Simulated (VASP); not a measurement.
# Mg2Ga2O3 at 2 levels of theory: results, times and hardware

The system is a crystal of composition Mg2Ga2O3. A run at the r²SCAN level (7 atoms, 12×12×4 k mesh) finished in 11 min in VASP, with 1 MPI rank on an Intel Xeon 6975P-C (Granite Rapids).

Cell: 7 atoms, space group P-3m1, edges of 3.150, 3.150 and 10.083 Å, angles of 90°, 90° and 120°, 12.38 Å³ per atom. Single points with forces and stress, computed with VASP 6.6.1. Settings: a 12×12×4 k mesh; no spin polarisation.
- PBE (plane waves to 520 eV with PAW (Ga_d, Mg, O)): 99 s with 1 MPI rank on an AMD EPYC 9R45 (Zen 5); no gap, pressure −0.3 GPa, largest force 0.058 eV/Å
- r²SCAN (plane waves to 660 eV with PAW (Ga_d, Mg, O)): 11 min with 1 MPI rank on an Intel Xeon 6975P-C (Granite Rapids); no gap, pressure −5.1 GPa, largest force 0.121 eV/Å

No cost ratio is given, since the runs differ in hardware and settings. The time of r²SCAN includes a first step with PBE, which took 2.5 min.

Each step of the r²SCAN run was launched with `mpirun -np 1 vasp_std > vasp.out`.

Times are wall-clock times, each measured once on a shared host, where other jobs can slow it. Results belong to these settings; their convergence is not shown here.
